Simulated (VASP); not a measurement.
# How long does r²SCAN take for K2CoCl6?

The system is a crystal of composition K2CoCl6. A run at the r²SCAN level (9 atoms, 5×5×5 k mesh) finished in 10 min in VASP, with 1 MPI rank on an Intel Xeon 6975P-C (Granite Rapids).

Cell: 9 atoms, space group Fm-3m, edges of 6.893 Å, angles of 60°, 25.73 Å³ per atom. Single point with forces, stress and populations, run with VASP 6.6.1. Settings: plane waves to 600 eV with PAW (Cl, Co, K_sv); a 4×4×4 k mesh; spin-polarised. PBE took 5.1 min with 1 MPI rank on an Intel Xeon Platinum 8375C (Ice Lake). Result: no gap, pressure 0.2 GPa, net moment 0.88 μB.

Another cell: 9 atoms, space group Fm-3m, edges of 6.849 Å, angles of 60°, 25.25 Å³ per atom. Single point with forces, stress and populations, computed with VASP 6.6.1. Settings: plane waves to 520 eV with PAW (Cl, Co, K_sv); a 5×5×5 k mesh; no spin polarisation. r²SCAN took 10 min with 1 MPI rank on an Intel Xeon 6975P-C (Granite Rapids). Result: no gap, pressure −3.1 GPa, largest force 0.883 eV/Å.

The forces show that the atoms are well away from equilibrium. The time of r²SCAN includes a first step with PBE, which took 5.2 min.

Each step of the r²SCAN run was launched with `mpirun -np 1 vasp_std > vasp.out`.

Each time is the wall time of a single run on a shared host, where other jobs can slow it. The results hold for the settings shown, and need not be converged.
